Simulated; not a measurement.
# Timings for Zn27Se26: PBE, HSE06 and more

The system is a supercell of composition Zn27Se26 with a charge of +2 per cell. A run at the HSE06 level (53 atoms, 1×1×1 shifted k mesh) took 44 s, on one NVIDIA H100 GPU and 2 threads of an AMD EPYC 7R13 (Zen 3), building on an earlier run.

Cell: 53 atoms, edges of 12.017 Å, angles of 60°, 23.15 Å³ per atom. Single points with forces, run with an electronic-structure code. Settings: no spin polarisation. Each run used one NVIDIA H100 GPU and 2 threads of an AMD EPYC 7R13 (Zen 3).

| Method | Basis | k mesh | Gap (eV) | Largest force (eV/Å) | Wall time | Notes |
| --- | --- | --- | --- | --- | --- | --- |
| PBE | PAW (an earlier set), 420 eV | 2×2×2 shifted | 1.87 | 0.010 | 19 s | started from an earlier run; also populations and analysis of states |
| r²SCAN | PAW (an earlier set), 500 eV | 2×2×2 shifted | 2.28 | 0.082 | 16 s |  |
| HSE06 | PAW (an earlier set), 420 eV | 1×1×1 shifted | 2.92 | 0.116 | 44 s | started from an earlier run; also populations and analysis of states |

No ratio to PBE is drawn for r²SCAN or HSE06, since the runs differ in settings.

Times are wall-clock times, each measured once on a host shared with other jobs, which makes it rough. Other jobs may have used the GPU too. The program was a development build of December 2026, and later builds may differ in speed. Gaps lie between the cell's highest filled and lowest empty level on the k mesh. Results belong to these settings; their convergence is not shown here.
